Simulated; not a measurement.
C2H5AlCl2 at 8 levels of theory: results, times and hardware

C2H5AlCl2 has 10 atoms, and is taken here as neutral and with spin multiplicity 1. A run at the CCSD(T)/def2-TZVPP level (258 basis functions) finished in 37 s, on 4 threads of an Intel Xeon 6975P-C (Granite Rapids). Every run below took under a minute.

Neighbour distances include: Al–Cl 2.11 to 2.41 Å, C–Cl 1.90 Å, Al–C 1.95 Å, C–C 1.50 Å. Single points, run with an electronic-structure code. Each one ran with 4 threads of an Intel Xeon 6975P-C (Granite Rapids).

Method     Basis                       Energy (hartree)  Correlation energy (hartree)  HOMO–LUMO gap (eV)  Dipole (D)  Wall time  Notes
PBE-D4     def2-TZVPP (258 functions)  −1241.57331       –                             4.91                2.68        1.4 s      also forces
r²SCAN-D4  def2-TZVPP (258 functions)  −1242.05935       –                             5.48                2.76        2.3 s      also forces
B3LYP-D4   def2-TZVPP (258 functions)  −1242.26268       –                             6.74                2.72        2.9 s      also forces
PBE0-D4    def2-TZVPP (258 functions)  −1241.68424       –                             7.19                –           1.9 s
ωB97X-V    def2-TZVPP (258 functions)  −1241.99457       –                             11.59               –           4.2 s
B2PLYP     def2-TZVPP (258 functions)  −1241.73896       –                             –                   –           3.2 s      17 frozen orbitals
MP2        def2-QZVPP (474 functions)  −1240.61044       −0.87044                      –                   –           12 s       17 frozen orbitals
CCSD(T)    def2-TZVPP (258 functions)  −1240.60309       −0.89921                      –                   –           37 s       17 frozen orbitals

At the same numerical settings on the same kind of machine, r²SCAN-D4/def2-TZVPP took about 1.6 times as long as PBE-D4/def2-TZVPP, and B3LYP-D4/def2-TZVPP about 2.0 times. No ratio to PBE-D4/def2-TZVPP is drawn for the other higher levels, since the runs differ in settings.

The CCSD(T)/def2-TZVPP run was launched with:
    dft run in.yaml --threads 4 --pin off --events-out ev --progress --plain --max-ram 10444MiB

Each time is the wall time of a single run on a shared host, where other jobs can slow it. The times of the program are those of a development build of December 2026. Unless noted, its times include a search for a lower state from other starts. Results belong to these settings; their convergence is not shown here.
